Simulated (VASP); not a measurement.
# Na2BrCl: results and run times by method

The system is an interface cell of composition Na2BrCl. A run at the HSE06 level (4 atoms, 4×4×2 k mesh) finished in 5.1 min in VASP, with 1 MPI rank on an Intel Xeon Platinum 8375C (Ice Lake). Every run below took under ten minutes.

Cell: 4 atoms, edges of 3.960, 3.960 and 5.853 Å, angles of 90°. Single points with forces and stress, computed with VASP 6.6.1. Settings: plane waves to 400 eV with PAW (Br, Cl, Na_pv); no spin polarisation. Each run used 1 MPI rank on an Intel Xeon Platinum 8375C (Ice Lake).
- PBEsol (6×6×4 mesh): 25 s; gap 4.62 eV
- HSE06 (4×4×2 mesh): 5.1 min; gap 6.07 eV

No cost ratio is given, since the runs differ in settings. The time of HSE06 includes a first step with PBE, which took 12 s.

Each step of the HSE06 run was launched with `mpirun -np 1 vasp_std > vasp.out`.

Each time is the wall time of a single run on a shared host, where other jobs can slow it. Gaps lie between the cell's highest filled and lowest empty level on the k mesh. Results belong to these settings; their convergence is not shown here.
